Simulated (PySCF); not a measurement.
# What B97-2 and PBE0 cost for C7H11NO

C7H11NO (SMILES N#CC1CCCOCC1) has 20 atoms, and is taken here as neutral and with spin multiplicity 1. A run at the PBE0/def2-SVP level (181 basis functions) needed 17 s in PySCF, on 1 thread of an Arm Neoverse V2. Every run below took under a minute.

Neighbour distances: C–O 1.41 Å, C–N 1.14 Å, C–C 1.45 to 1.54 Å, C–H 1.09 to 1.10 Å. NMR calculation, computed with PySCF 2.14.0 (with in-house routines). Settings: pcSseg-1 (208 functions); density fitting; continuum solvent, chloroform. B97-2 took 39 s on 1 thread of an Arm Neoverse V2. Result: mean C shielding 127.6 ppm, mean H shielding 28.99 ppm, HOMO–LUMO gap 7.89 eV.

The geometry is the same as above. Single point, computed with PySCF 2.14.0 (with in-house routines). Settings: def2-SVP (181 functions); density fitting; continuum solvent, chloroform. PBE0 took 17 s on 1 thread of an Arm Neoverse V2. Result: energy −402.55613 hartree, HOMO–LUMO gap 8.31 eV, dipole 3.91 D.

Times are wall-clock times, each measured once on a shared host, where other jobs can slow it. The results hold for the settings shown, and need not be converged.
